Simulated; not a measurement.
# InBrCl2: results and run times by method

InBrCl2 has 4 atoms, and is taken here with a charge of +1 and with spin multiplicity 2. A run at the PBE0-D4/def2-TZVP level (172 basis functions) took 41 s, on 4 threads of an Intel Xeon at 2.5 GHz, building on an earlier run. Every run below took under a minute.

Neighbour distances: In–Br 2.46 Å, In–Cl 2.33 Å. Single points, computed with an electronic-structure code. Settings: def2-TZVP (172 functions); unrestricted; no search from other starts; core potential; started from an earlier run. Each one ran with 4 threads of an Intel Xeon at 2.5 GHz.
- PBE-D4: 31 s; energy −3683.73938 hartree
- r²SCAN-D4: 52 s; energy −3684.48369 hartree
- PBE0-D4: 41 s; energy −3683.87986 hartree

No ratio to PBE-D4 is drawn for r²SCAN-D4 or PBE0-D4, because of a start from an earlier run.

The PBE0-D4 run was launched with `dft run in.yaml --threads 4 --pin off --events-out ev --progress --plain --max-ram 3916MiB`.

Each time is the wall time of a single run on a host shared with other jobs, which makes it rough. The times of the program are those of a development build of December 2026. The results hold for the settings shown, and need not be converged.
